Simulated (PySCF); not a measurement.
# The cost of calculations on C3H4GeO

C3H4GeO (SMILES C#C[C](=O)[GeH3]) has 9 atoms, and is taken here as neutral and with spin multiplicity 1. An NMR calculation at the B3LYP/pcSseg-2 level (263 basis functions) needed 23 s in PySCF, on 1 thread of an Arm Neoverse V2. Every run below took under a minute.

Neighbour distances include: Ge–C 2.01 Å, C–O 1.21 Å, C–C 1.21 to 1.45 Å, Ge–H 1.53 to 1.54 Å. NMR calculations, run with PySCF 2.14.0 (with in-house routines). Settings: pcSseg-2 (263 functions); density fitting. Each one ran with 1 thread of an Arm Neoverse V2.

| Method | Mean C shielding (ppm) | Mean H shielding (ppm) | HOMO–LUMO gap (eV) | Wall time |
| --- | --- | --- | --- | --- |
| KT2 | 56.6 | 26.89 | 2.90 | 33 s |
| PBE | 43.3 | 26.90 | 2.67 | 33 s |
| B3LYP | 43.2 | 27.18 | 4.70 | 23 s |
| PBE0 | 47.2 | 27.01 | 5.14 | 23 s |
| mPW1PW91 | 46.7 | 27.06 | 5.16 | 23 s |

With matching settings and hardware, PBE0 took about 0.70 times as long as PBE. A ratio under one can come from fewer iterations or a quieter host.

Times are wall-clock times, each measured once on a shared host, where other jobs can slow it. Results belong to these settings; their convergence is not shown here.
